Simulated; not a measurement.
# Timings for ZrCl2: PBE, CCSDT(Q) and more

ZrCl2 has 3 atoms, and is taken here as neutral and with spin multiplicity 5, which need not be its ground state. A run at the CCSDT(Q)/def2-SVP level (67 basis functions) needed 44 s, on one NVIDIA H100 GPU and 2 threads of an AMD EPYC 7R13 (Zen 3). Every run below took under five minutes.

Neighbour distances: Zr–Cl 2.54 Å. Single points, computed with an electronic-structure code. Settings: def2-SVP (67 functions); unrestricted; core potential.

| Method | Energy (hartree) | Correlation energy (hartree) | Dipole (D) | Wall time | Hardware | Notes |
| --- | --- | --- | --- | --- | --- | --- |
| PBE | −966.71646 | – | – | 25 s | 1 thread, AMD EPYC 7R13 (Zen 3) |  |
| r²SCAN | −967.05330 | – | 2.59 | 86 s | 1 thread, AMD EPYC 7R13 (Zen 3) | also forces |
| HF | −965.21591 | – | – | 16 s | 1 thread, AMD EPYC 7R13 (Zen 3) |  |
| B3LYP | −967.12353 | – | – | 23 s | 1 thread, AMD EPYC 7R13 (Zen 3) |  |
| CAM-B3LYP | −967.05892 | – | – | 25 s | 1 thread, AMD EPYC 7R13 (Zen 3) |  |
| ωB97M-V | −966.94954 | – | 2.65 | 2.5 min | 1 thread, AMD EPYC 7R13 (Zen 3) | also forces |
| B2PLYP | −966.61952 | – | – | 25 s | 1 thread, AMD EPYC 7R13 (Zen 3) | 14 frozen orbitals |
| RPA@PBE | −965.71671 | −0.54050 | – | 29 s | 1 thread, AMD EPYC 7R13 (Zen 3) | 14 frozen orbitals |
| CCSD(T) | −965.54972 | −0.33382 | – | 2.7 min | 1 thread, AMD EPYC 7R13 (Zen 3) | 14 frozen orbitals; also forces |
| CCSDT(Q) | −965.55161 | −0.33570 | – | 44 s | 1 × NVIDIA H100 + 2 threads, AMD EPYC 7R13 (Zen 3) | 14 frozen orbitals |

No ratio to PBE is drawn for the higher levels, because of different hardware or settings or searches for a lower state. CCSDT(Q) lies 1.89 millihartree below CCSD(T).

The CCSDT(Q) run was launched with `dft run in.yaml --threads 2 --pin off --events-out ev --progress --plain --max-ram 24576MiB --backend cuda --devices 0, --max-vram 18GiB`.

Times are wall-clock times, each measured once on a shared host, where other jobs can slow it. Other jobs may have used the GPU too. The program was a development build of December 2026, and later builds may differ in speed. Unless noted, its times include a search for a lower state from other starts. The results hold for the settings shown, and need not be converged.
